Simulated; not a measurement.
# MnS4: results and run times by method

MnS4 has 5 atoms, and is taken here as neutral and with spin multiplicity 2. A run at the PBE0-D4/def2-TZVPD level (232 basis functions) needed 86 s, on 4 threads of an Arm Neoverse V1, building on an earlier run.

Neighbour distances: Mn–S 2.03 Å. Single points, computed with an electronic-structure code. Settings: def2-TZVPD (232 functions); unrestricted; no search from other starts; started from an earlier run. Each run used 4 threads of an Arm Neoverse V1.
- PBE-D4: 29 s; energy −2743.00981 hartree
- r²SCAN-D4: 85 s; energy −2743.74190 hartree
- PBE0-D4: 86 s; energy −2743.02658 hartree

No ratio to PBE-D4 is drawn for r²SCAN-D4 or PBE0-D4, because of a start from an earlier run. ⟨S²⟩ of the unrestricted determinant reaches 2.08, against 0.75 for a pure spin state.

The PBE0-D4 run was launched with `dft run in.yaml --threads 4 --pin off --events-out ev --progress --plain --max-ram 3916MiB`.

Each time is the wall time of a single run on a shared host, where other jobs can slow it. The times of the program are those of a development build of December 2026. The results hold for the settings shown, and need not be converged.
